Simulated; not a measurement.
The cost of calculations on TaP

The system is a crystal of composition TaP. A relaxation of cell and atoms at the B3LYP level (2 atoms, 4×4×4 k mesh) needed 1.8 min, on one NVIDIA H100 GPU and 2 threads of an AMD EPYC 7R13 (Zen 3). Every run below took under five minutes.

Starting cell: 2 atoms, space group F-43m, edges of 3.941 Å, angles of 60°, 21.64 Å³ per atom. Relaxations of cell and atoms, computed with an electronic-structure code. Settings: plane waves to 420 eV with PAW; no spin polarisation.

Method   k mesh  Relaxed volume (Å³/atom)  Gap (eV)  Wall time  Hardware
PBE      8×8×8   21.66                     none      6.1 s      2 threads, Intel Xeon at 2.7 GHz
HF       4×4×4   22.03                     none      2.2 min    1 × NVIDIA H100 + 2 threads, AMD EPYC 7R13 (Zen 3)
B3LYP    4×4×4   21.94                     none      1.8 min    1 × NVIDIA H100 + 2 threads, AMD EPYC 7R13 (Zen 3)
HSE06    4×4×4   21.24                     none      35 s       1 × NVIDIA H100 + 2 threads, AMD EPYC 7R13 (Zen 3)
PBEsol0  4×4×4   20.76                     none      99 s       1 × NVIDIA H100 + 2 threads, AMD EPYC 7R13 (Zen 3)

No ratio to PBE is drawn for B3LYP, HSE06 or PBEsol0, since the runs differ in hardware and settings.

Each time is the wall time of a single run on a shared host, where other jobs can slow it. Other jobs may have used the GPU too. The times of the program are those of a development build of December 2026. The 4×4×4 mesh is coarse, and a denser one would cost more. The results hold for the settings shown, and need not be converged.
